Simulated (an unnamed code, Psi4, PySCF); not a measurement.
# The cost of calculations on GeF3

GeF3 has 4 atoms, and is taken here with a charge of −1 and with spin multiplicity 1. A run at the CCSD(T)/def2-TZVPPD level (174 basis functions) needed 14 s in the unnamed code, on 4 threads of an Arm Neoverse V2, building on an earlier run.

Neighbour distances: Ge–F 1.82 Å. Single points, run with the unnamed code. Settings: no search from other starts; started from an earlier run. Hardware for each run: 4 threads of an Arm Neoverse V2.

| Method | Basis | Energy (hartree) | Correlation energy (hartree) | HOMO–LUMO gap (eV) | Wall time | Notes |
| --- | --- | --- | --- | --- | --- | --- |
| PBE-D4 | def2-TZVPD (174 functions) | −2376.29354 | – | 4.94 | 0.95 s |  |
| revPBE-D4 | def2-TZVPD (174 functions) | −2376.62499 | – | 4.86 | 1.1 s |  |
| B97M-V | def2-TZVPD (174 functions) | −2376.37905 | – | 5.29 | 3.2 s |  |
| r²SCAN-D4 | def2-TZVPD (174 functions) | −2376.75093 | – | 5.62 | 1.9 s |  |
| HF | def2-TZVPD (174 functions) | −2374.00079 | – | 10.41 | 0.85 s |  |
| B3LYP-D4 | def2-TZVPD (174 functions) | −2376.93645 | – | 6.29 | 1.2 s |  |
| HSE06-D4 | def2-TZVPD (174 functions) | −2376.32132 | – | 5.93 | 1.4 s |  |
| ωB97M-V | def2-TZVPD (174 functions) | −2376.70330 | – | 9.31 | 3.9 s |  |
| B2PLYP | def2-TZVPD (174 functions) | −2376.36676 | – | – | 2.3 s | 12 frozen orbitals |
| MP2 | def2-TZVPD (174 functions) | −2375.01990 | −1.01907 | – | 1.2 s | 12 frozen orbitals |
| RPA@PBE | def2-TZVPD (174 functions) | −2375.43191 | −1.50594 | – | 2.0 s | 12 frozen orbitals |
| CCSD(T) | def2-TZVPPD (174 functions) | −2375.04626 | −1.04543 | – | 14 s | 12 frozen orbitals |

No ratio to PBE-D4/def2-TZVPD is drawn for the higher levels, because of different settings or a start from an earlier run.

Neighbour distances: Ge–F 1.82 Å. Single points, computed with PySCF 2.14.0. Settings: def2-TZVPPD (174 functions); density fitting. Each one ran with 1 thread of an AMD EPYC 9R45 (Zen 5).

| Method | Energy (hartree) | HOMO–LUMO gap (eV) | Notes |
| --- | --- | --- | --- |
| PBE-D4 | −2376.29367 | 4.93 |  |
| r²SCAN-D4 | −2376.75093 | 5.61 |  |
| PBE0-D4 | −2376.33296 | 6.59 |  |
| PBE-QIDH | −2375.91650 | – | 17 frozen orbitals |

Another geometry was used too. Neighbour distances: Ge–F 2.02 Å. Single points, run with Psi4 1.11. Settings: cc-pVDZ (69 functions). Hardware for each run: 1 thread of an Intel Xeon at 2.8 GHz (Skylake/Cascade Lake).

| Method | Energy (hartree) | Correlation energy (hartree) | HOMO–LUMO gap (eV) | Notes |
| --- | --- | --- | --- | --- |
| ωB97M-V | −2376.46947 | – | 11.51 |  |
| B2PLYP | −2376.03193 | – | – | 12 frozen orbitals; density fitting for correlation |
| MP3 | −2374.44411 | −0.66802 | – | 12 frozen orbitals |

No ratio to ωB97M-V is drawn for B2PLYP or MP3, since the runs differ in settings.

The CCSD(T)/def2-TZVPPD run was launched with `dft run in.yaml --threads 4 --pin off --events-out ev --progress --plain --max-ram 3916MiB`.

Each time is the wall time of a single run on a shared host, where other jobs can slow it. The unnamed code was a development build of December 2026, and later builds may differ in speed. The results hold for the settings shown, and need not be converged.
